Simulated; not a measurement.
# Timings for C12H8: PBE and PBE0

C12H8 (SMILES C#Cc1cccc2ccccc12) has 20 atoms, and is taken here as neutral and with spin multiplicity 1. A geometry optimisation at the PBE0-D4/def2-TZVP level (420 basis functions) took 60 s, on 8 threads of an Arm Neoverse V2. Every run below took under five minutes.

Neighbour distances at the start: C–C 1.23 to 1.44 Å, C–H 1.08 to 1.10 Å. Geometry optimisation, run with an electronic-structure code. Settings: def2-TZVP (420 functions). PBE0-D4 took 60 s on 8 threads of an Arm Neoverse V2. Result: energy −461.66264 hartree, dipole 0.66 D.

Neighbour distances at the start: C–C 1.20 to 1.42 Å, C–H 1.05 to 1.08 Å. Geometry optimisation, run with an electronic-structure code. Settings: def2-SVP (208 functions). PBE-D4 took 11 s on 8 threads of an Arm Neoverse V2. Result: energy −461.14266 hartree, dipole 0.54 D.

The PBE0-D4/def2-TZVP run was launched with `dft run input.yaml --threads 8 --pin off --max-ram 22528MiB --backend cpu --events-out ev --progress --plain --runs-dir out`.

Each time is the wall time of a single run on a host shared with other jobs, which makes it rough. The times of the program are those of a development build of December 2026. Unless noted, its times include a search for a lower state from other starts. The results hold for the settings shown, and need not be converged.
